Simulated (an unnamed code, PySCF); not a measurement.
# Timings for C3H3FN2S: r²SCAN and more

C3H3FN2S (SMILES FCc1ncns1) has 10 atoms, and is taken here as neutral and with spin multiplicity 1.

Neighbour distances include: N–S 1.63 Å, C–S 1.74 Å, C–F 1.37 Å, C–N 1.30 to 1.34 Å. Single points, run with the unnamed code. Each run used 2 threads of an Intel Xeon at 2.7 GHz.
- r²SCAN-D4 (def2-SVP, 117 functions; no search from other starts): 1.8 s; energy −723.07838 hartree
- HF (STO-3G, 42 functions): 0.32 s; energy −712.62047 hartree

No ratio is drawn from the two times, since the runs differ in settings.

Neighbour distances include: N–S 1.63 Å, C–S 1.74 Å, C–F 1.37 Å, C–N 1.30 to 1.34 Å. TDDFT calculation with polarisability and fields on a grid, computed with PySCF 2.14.0 (with in-house routines). Settings: def2-SVPD (174 functions); density fitting; B3LYP (8 singlets and 3 triplets). Result: lowest singlet excitation 5.17 eV, HOMO–LUMO gap 6.16 eV.

The r²SCAN-D4/def2-SVP run was launched with `dft run input.yaml --threads 2 --pin off --max-ram 4350MiB --events-out events.jsonl --progress --plain --runs-dir runs`.

Times are wall-clock times, each measured once on a shared host, where other jobs can slow it. The times of the unnamed code are those of a development build of December 2026. Unless noted, its times include a search for a lower state from other starts. Results belong to these settings; their convergence is not shown here.
